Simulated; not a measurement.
# What HF and r²SCAN cost for AlSnSiH3F2

AlSnSiH3F2 (SMILES [F][Al]([F])[SnH]=[SiH2]) has 8 atoms, and is taken here as neutral and with spin multiplicity 1. A run at the r²SCAN-D4/def2-SVP level (105 basis functions) finished in 1.2 s, on 2 threads of an Intel Xeon 6975P-C (Granite Rapids).

Neighbour distances include: Sn–Si 2.54 Å, Al–Sn 2.64 Å, Al–F 1.66 to 1.67 Å, Sn–H 1.79 Å. Single points, run with an electronic-structure code. Hardware for each run: 2 threads of an Intel Xeon 6975P-C (Granite Rapids).
- r²SCAN-D4 (def2-SVP, 105 functions; no search from other starts; core potential): 1.2 s; energy −947.44193 hartree, HOMO–LUMO gap 2.72 eV
- HF (STO-3G, 58 functions): 0.38 s; energy −6685.73652 hartree

No ratio is drawn from the two times, since the runs differ in settings.

The r²SCAN-D4/def2-SVP run was launched with `dft run input.yaml --threads 2 --pin off --max-ram 4350MiB --events-out events.jsonl --progress --plain --runs-dir runs`.

Times are wall-clock times, each measured once on a shared host, where other jobs can slow it. The times of the program are those of a development build of December 2026. Unless noted, its times include a search for a lower state from other starts. The results hold for the settings shown, and need not be converged.
